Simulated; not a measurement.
# How long does RPA@PBE take for FeSi?

FeSi has 2 atoms, and is taken here as neutral and with spin multiplicity 1. A run at the RPA@PBE/def2-SVP level (49 basis functions) needed 19 s, on 1 thread of an AMD EPYC 7R13 (Zen 3). Every run below took under five minutes.

Neighbour distances: Fe–Si 2.01 Å. Single points, run with an electronic-structure code. Settings: def2-SVP (49 functions); unrestricted. Hardware for each run: 1 thread of an AMD EPYC 7R13 (Zen 3).

| Method | Energy (hartree) | Correlation energy (hartree) | Dipole (D) | Wall time | Notes |
| --- | --- | --- | --- | --- | --- |
| LDA | −1549.20124 | – | – | 9.0 s |  |
| PBE | −1552.43457 | – | – | 14 s |  |
| r²SCAN | −1552.75685 | – | 3.46 | 41 s | also forces |
| HF | −1550.95576 | – | – | 14 s |  |
| B3LYP | −1552.84504 | – | – | 18 s |  |
| PBE0 | −1552.44661 | – | 3.51 | 26 s | also forces |
| ωB97M-V | −1552.69494 | – | 3.48 | 64 s | also forces |
| B2PLYP | −1552.35796 | – | – | 25 s | 14 frozen orbitals |
| RPA@PBE | −1551.32326 | −0.60866 | – | 19 s | 14 frozen orbitals |

No ratio to PBE is drawn for the higher levels, because of different settings or searches for a lower state. ⟨S²⟩ of the unrestricted determinant reaches 3.72, against 0.00 for a pure spin state.

The RPA@PBE run was launched with `dft run in.yaml --threads 1 --pin off --events-out ev --progress --plain --max-ram 2816MiB --backend cpu`.

Each time is the wall time of a single run on a shared host, where other jobs can slow it. The program was a development build of December 2026, and later builds may differ in speed. Unless noted, its times include a search for a lower state from other starts. The results hold for the settings shown, and need not be converged.
